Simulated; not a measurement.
Timings for Al8Sb7I3: PBE, RPA@PBE and more

Al8Sb7I3 has 18 atoms, and is taken here as neutral and with spin multiplicity 1. A run at the RPA@PBE/def2-SVP level (404 basis functions) finished in 17 s, on one NVIDIA H100 GPU and 2 threads of an AMD EPYC 7R13 (Zen 3), building on an earlier run.

Neighbour distances: Sb–Sb 2.94 Å, Al–I 2.51 to 2.53 Å, Al–Sb 2.58 to 2.93 Å, Al–Al 2.76 to 2.97 Å. Single points, computed with an electronic-structure code. Settings: no search from other starts; core potential; started from an earlier run. Hardware for each run: one NVIDIA H100 GPU and 2 threads of an AMD EPYC 7R13 (Zen 3).

Method     Basis                      Energy (hartree)  Correlation energy (hartree)  HOMO–LUMO gap (eV)  Dipole (D)  Wall time  Notes
PBE-D4     def2-TZVP (796 functions)  −4514.21533       –                             1.22                1.77        19 s       density fitting; also forces
revPBE-D4  def2-TZVP (796 functions)  −4515.39889       –                             1.23                –           11 s       density fitting
r²SCAN-D4  def2-TZVP (796 functions)  −4516.07712       –                             1.35                –           17 s       density fitting
HF         def2-TZVP (796 functions)  −4500.83904       –                             5.91                –           15 s       density fitting
B3LYP-D4   def2-TZVP (796 functions)  −4516.26150       –                             2.05                –           15 s       density fitting
PBE0-D4    def2-TZVP (796 functions)  −4514.52826       –                             2.31                2.01        22 s       density fitting; also forces
MP2        def2-SVP (404 functions)   −4501.86283       −1.77016                      –                   –           14 s       80 frozen orbitals
RPA@PBE    def2-SVP (404 functions)   −4502.57295       −2.66745                      –                   –           17 s       80 frozen orbitals

No ratio to PBE-D4/def2-TZVP is drawn for the higher levels, because of different settings or a start from an earlier run.

The RPA@PBE/def2-SVP run was launched with:
    dft run in.yaml --threads 2 --pin off --events-out ev --progress --plain --max-ram 32768MiB --backend cuda --devices 0, --max-vram 18GiB

Times are wall-clock times, each measured once on a host shared with other jobs, which makes it rough. Other jobs may have used the GPU too. The program was a development build of December 2026, and later builds may differ in speed. The results hold for the settings shown, and need not be converged.
